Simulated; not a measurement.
# CH5AlGe at 2 levels of theory: results, times and hardware

CH5AlGe (SMILES [CH2]=[Ge+][AlH3-]) has 8 atoms, and is taken here as neutral and with spin multiplicity 1. A run at the r²SCAN-D4/def2-SVP level (89 basis functions) took 0.76 s, on 2 threads of an Intel Xeon 6975P-C (Granite Rapids). Every run below took under ten seconds.

Neighbour distances: Al–Ge 2.66 Å, Ge–C 1.81 Å, Al–H 1.57 Å, C–H 1.08 Å. Single points, computed with an electronic-structure code. Each run used 2 threads of an Intel Xeon 6975P-C (Granite Rapids).

| Method | Basis | Energy (hartree) | HOMO–LUMO gap (eV) | Wall time | Notes |
| --- | --- | --- | --- | --- | --- |
| r²SCAN-D4 | def2-SVP (89 functions) | −2360.01366 | 2.36 | 0.76 s | no search from other starts |
| HF | STO-3G (37 functions) | −2330.93372 | – | 0.12 s |  |

No cost ratio is given, since the runs differ in settings.

The r²SCAN-D4/def2-SVP run was launched with `dft run input.yaml --threads 2 --pin off --max-ram 4350MiB --events-out events.jsonl --progress --plain --runs-dir runs`.

Each time is the wall time of a single run on a shared host, where other jobs can slow it. The times of the program are those of a development build of December 2026. Unless noted, its times include a search for a lower state from other starts. Results belong to these settings; their convergence is not shown here.
